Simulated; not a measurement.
# What PBEsol and HSE06 cost for Ta24HO60

The system is a supercell of composition Ta24HO60 with a charge of +1 per cell. A run at the HSE06 level (85 atoms, 1×1×1 k mesh) needed 3.3 min, on 8 threads of an Intel Xeon Platinum 8259CL (Cascade Lake), building on an earlier run. Every run below took under five minutes.

Cell: 85 atoms, edges of 13.272, 13.272 and 10.709 Å, angles of 90°, 90° and 50.9°, 17.22 Å³ per atom. Single points with forces, run with an electronic-structure code. Settings: a 1×1×1 k mesh; no spin polarisation.

| Method | Basis | Gap (eV) | Largest force (eV/Å) | Wall time | Hardware | Notes |
| --- | --- | --- | --- | --- | --- | --- |
| PBEsol | PAW (an earlier set), 420 eV | 3.04 | 0.020 | 9.0 s | 8 threads, Intel Xeon Platinum 8259CL (Cascade Lake) | started from an earlier run |
| r²SCAN | PAW (an earlier set), 500 eV | 3.52 | 0.697 | 28 s | 8 threads, Intel Xeon Platinum 8259CL (Cascade Lake) |  |
| HSE06 | PAW (an earlier set), 420 eV | 4.55 | 0.806 | 3.3 min | 8 threads, Intel Xeon Platinum 8259CL (Cascade Lake) | started from an earlier run; also populations and analysis of states |
| HSE06 | PAW (an earlier set), 420 eV | 4.55 | 0.806 | 40 s | 1 × NVIDIA H100 + 5 threads, AMD EPYC 7R13 (Zen 3) | started from an earlier run; also populations and analysis of states |

No ratio to PBEsol is drawn for r²SCAN, HSE06 (CPU) or HSE06 (GPU), since the runs differ in hardware or settings. The gap is 1.51 eV wider with HSE06 (CPU) than with PBEsol.

The HSE06 (CPU) run was launched with `dft run input.yaml --threads 8 --pin off --max-ram 19783MiB --backend cpu --events-out ev --progress --plain --runs-dir out`.

Times are wall-clock times, each measured once on a host shared with other jobs, which makes it rough. Other jobs may have used the GPU too. The program was a development build of December 2026, and later builds may differ in speed. Gaps lie between the cell's highest filled and lowest empty level on the k mesh. Results belong to these settings; their convergence is not shown here.
